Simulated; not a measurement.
# Si47C47Sb: results and run times by method

The system is a supercell of composition Si47C47Sb with a charge of −2 per cell. A run at the HSE06 level (95 atoms, 1×1×1 shifted k mesh) needed 7.1 min, on 8 threads of an AMD EPYC 7R43 (Zen 3), building on an earlier run. Every run below took under ten minutes.

Cell: 95 atoms, edges of 10.718, 10.718 and 10.129 Å, angles of 90°, 90° and 120°, 10.61 Å³ per atom. Single points with forces, run with an electronic-structure code. Settings: spin-polarised; total moment held. Each run used 8 threads of an AMD EPYC 7R43 (Zen 3).

| Method | Basis | k mesh | Gap (eV) | Largest force (eV/Å) | Net moment (μB) | Wall time | Notes |
| --- | --- | --- | --- | --- | --- | --- | --- |
| PBE | PAW (an earlier set), 420 eV | 2×2×2 shifted | 0.14 | 0.076 | 1.00 | 77 s | started from an earlier run; also populations, field gradients and analysis of states |
| r²SCAN | PAW (an earlier set), 500 eV | 1×1×1 shifted | 0.48 | 0.212 | 1.00 | 43 s |  |
| HSE06 | PAW (an earlier set), 420 eV | 1×1×1 shifted | – | 0.122 | – | 7.1 min | started from an earlier run; also populations, field gradients and analysis of states |

No ratio to PBE is drawn for r²SCAN or HSE06, since the runs differ in settings. At one k point in this cell, the results of HSE06 may be off.

The HSE06 run was launched with `dft run input.yaml --threads 8 --pin off --max-ram 19783MiB --backend cpu --events-out ev --progress --plain --runs-dir out`.

Each time is the wall time of a single run on a shared host, where other jobs can slow it. The program was a development build of December 2026, and later builds may differ in speed. With spin, its times can include a search for a lower state. Gaps lie between the cell's highest filled and lowest empty level on the k mesh. Results belong to these settings; their convergence is not shown here.
